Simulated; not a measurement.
# Timings for CH3OSSi: PBE, CCSD(T) and more

CH3OSSi has 7 atoms, and is taken here with a charge of −1 and with spin multiplicity 1. A run at the CCSD(T)/def2-TZVPPD level (227 basis functions) took 2.2 min, on 2 threads of an Arm Neoverse V2.

Neighbour distances: C–S 1.60 Å, Si–C 1.73 Å, Si–H 1.53 Å, O–H 0.97 Å. No bond of normal length joins H2O and CHSSi, which come within 2.59 Å. Single points, run with an electronic-structure code. Settings: def2-TZVPPD (227 functions). Each one ran with 2 threads of an Arm Neoverse V2.

| Method | Energy (hartree) | Correlation energy (hartree) | HOMO–LUMO gap (eV) | Wall time | Notes |
| --- | --- | --- | --- | --- | --- |
| PBE-D4 | −802.44902 | – | – | 3.8 s |  |
| r²SCAN-D4 | −802.77150 | – | – | 7.0 s |  |
| B3LYP-D4 | −802.93539 | – | – | 4.8 s |  |
| PBE0-D4 | −802.49432 | – | 3.12 | 4.5 s |  |
| ωB97M-V | −802.79511 | – | – | 16 s |  |
| CCSD(T) | −801.75145 | −0.79419 | – | 2.2 min | 12 frozen orbitals |

With matching settings and hardware, r²SCAN-D4 took about 1.8 times as long as PBE-D4, ωB97M-V about 4.1 times and CCSD(T) about 34 times.

The CCSD(T) run was launched with `dft run in.yaml --threads 2 --pin off --events-out ev --progress --plain --max-ram 4352MiB`.

Times are wall-clock times, each measured once on a shared host, where other jobs can slow it. The program was a development build of December 2026, and later builds may differ in speed. Unless noted, its times include a search for a lower state from other starts. The results hold for the settings shown, and need not be converged.
